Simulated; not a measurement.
# C7H16O at 3 levels of theory: results, times and hardware

C7H16O (SMILES CCCC(C)C(C)O) has 24 atoms, and is taken here as neutral and with spin multiplicity 1. A run at the PBE0-D4/def2-TZVP level (344 basis functions) needed 7.5 s, on 4 threads of an Intel Xeon Platinum 8259CL (Cascade Lake). Every run below took under ten seconds.

Neighbour distances: C–O 1.41 Å, C–C 1.52 to 1.55 Å, O–H 0.96 Å, C–H 1.09 to 1.10 Å. Single points, computed with an electronic-structure code. Each run used 4 threads of an Intel Xeon Platinum 8259CL (Cascade Lake).

| Method | Basis | Energy (hartree) | Wall time | Notes |
| --- | --- | --- | --- | --- |
| r²SCAN-D4 | def2-SVP (192 functions) | −351.13402 | 3.3 s | no search from other starts |
| HF | STO-3G (56 functions) | −345.02740 | 0.62 s |  |

No cost ratio is given, since the runs differ in settings.

Another geometry was used too. Neighbour distances: C–O 1.42 Å, C–C 1.53 to 1.55 Å, O–H 0.97 Å, C–H 1.10 to 1.11 Å. Single point, computed with an electronic-structure code. Settings: def2-TZVP (344 functions). PBE0-D4 took 7.5 s on 4 threads of an Intel Xeon Platinum 8259CL (Cascade Lake). Result: energy −351.32870 hartree.

The PBE0-D4/def2-TZVP run was launched with `dft run input.yaml --threads 4 --pin off --max-ram 8700MiB --events-out events.jsonl --progress --plain --runs-dir runs`.

Each time is the wall time of a single run on a shared host, where other jobs can slow it. The program was a development build of December 2026, and later builds may differ in speed. Unless noted, its times include a search for a lower state from other starts. The results hold for the settings shown, and need not be converged.
